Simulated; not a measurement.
# What PBE and HSE06 cost for TiAl16N16

The system is a supercell of composition TiAl16N16 with a charge of +2 per cell. A run at the HSE06 level (33 atoms, 1×1×1 shifted k mesh) finished in 19 s, on 8 threads of an Arm Neoverse V2. Every run below took under a minute.

Cell: 33 atoms, edges of 6.260, 6.260 and 10.035 Å, angles of 90°, 90° and 120°, 10.32 Å³ per atom. Single points with forces, computed with an electronic-structure code. Settings: no spin polarisation. Hardware for each run: 8 threads of an Arm Neoverse V2.

| Method | Basis | k mesh | Gap (eV) | Largest force (eV/Å) | Wall time |
| --- | --- | --- | --- | --- | --- |
| LDA | PAW (an earlier set), 420 eV | 1×1×1 shifted | 0.06 | 0.214 | 1.7 s |
| PBE | PAW (an earlier set), 420 eV | 2×2×2 shifted | 0.14 | 0.670 | 3.8 s |
| r²SCAN | PAW (an earlier set), 500 eV | 1×1×1 shifted | 0.14 | 0.461 | 2.9 s |
| HSE06 | PAW (an earlier set), 420 eV | 1×1×1 shifted | 1.84 | 0.347 | 19 s |

At the same numerical settings on the same kind of machine, HSE06 took about 11 times as long as LDA. No ratio to LDA is drawn for r²SCAN, since the runs differ in settings. The gap is 1.78 eV wider with HSE06 than with LDA.

The HSE06 run was launched with `dft run input.yaml --threads 8 --pin off --max-ram 19783MiB --backend cpu --events-out ev --progress --plain --runs-dir out`.

Times are wall-clock times, each measured once on a shared host, where other jobs can slow it. The program was a development build of December 2026, and later builds may differ in speed. Gaps lie between the cell's highest filled and lowest empty level on the k mesh. The 1×1×1 mesh is coarse, and a denser one would cost more. Results belong to these settings; their convergence is not shown here.
